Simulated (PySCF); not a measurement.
# How long does PBE0 take for C4H11NOSi?

C4H11NOSi (SMILES CO[Si]1(N)CCC1) has 18 atoms, and is taken here as neutral and with spin multiplicity 1. An NMR calculation at the PBE0/pcSseg-1 level (181 basis functions) took 24 s in PySCF, on 1 thread of an Arm Neoverse V1.

Neighbour distances include: Si–O 1.62 Å, Si–N 1.73 Å, Si–C 1.90 to 1.91 Å, C–O 1.40 Å. NMR calculations, run with PySCF 2.14.0 (with in-house routines). Settings: density fitting. Each one ran with 1 thread of an Arm Neoverse V1.

| Method | Basis | Mean C shielding (ppm) | Mean H shielding (ppm) | HOMO–LUMO gap (eV) | Wall time | Notes |
| --- | --- | --- | --- | --- | --- | --- |
| KT3 | pcSseg-1 (181 functions) | 152.8 | 29.68 | 5.81 | 38 s |  |
| revPBE | ANO-RCC-VDZP (157 functions) | 155.6 | 29.66 | 5.05 | 1.8 min |  |
| PBE0 | pcSseg-1 (181 functions) | 156.6 | 29.70 | 8.06 | 24 s | also field gradients |

No ratio to KT3/pcSseg-1 is drawn for PBE0/pcSseg-1, since the runs differ in settings.

Times are wall-clock times, each measured once on a shared host, where other jobs can slow it. The results hold for the settings shown, and need not be converged.
